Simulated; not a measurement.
# Ga62GeO96 at 3 levels of theory: results, times and hardware

The system is a supercell of composition Ga62GeO96 with a charge of −2 per cell. A run at the HSE06 level (159 atoms, 1×1×1 k mesh) took 60 s, on one NVIDIA H100 GPU and 4 threads of an AMD EPYC 7R13 (Zen 3), building on an earlier run.

Cell: 159 atoms, edges of 12.456, 12.333 and 11.754 Å, angles of 90°, 103.7° and 90°, 11.03 Å³ per atom. Single points with forces, computed with an electronic-structure code. Settings: a 1×1×1 k mesh; no spin polarisation. Hardware for each run: one NVIDIA H100 GPU and 4 threads of an AMD EPYC 7R13 (Zen 3).
- PBE (plane waves to 420 eV with PAW (an earlier set); started from an earlier run): 4.3 s; gap 1.33 eV, largest force 0.016 eV/Å
- r²SCAN (plane waves to 500 eV with PAW (an earlier set)): 6.4 s; gap 1.91 eV, largest force 0.509 eV/Å
- HSE06 (plane waves to 420 eV with PAW (an earlier set); started from an earlier run; also populations and analysis of states): 60 s; gap 3.03 eV, largest force 0.668 eV/Å

No ratio to PBE is drawn for r²SCAN or HSE06, since the runs differ in settings. The gap is 1.70 eV wider with HSE06 than with PBE.

Times are wall-clock times, each measured once on a host shared with other jobs, which makes it rough. Other jobs may have used the GPU too. The program was a development build of December 2026, and later builds may differ in speed. Gaps lie between the cell's highest filled and lowest empty level on the k mesh. Results belong to these settings; their convergence is not shown here.
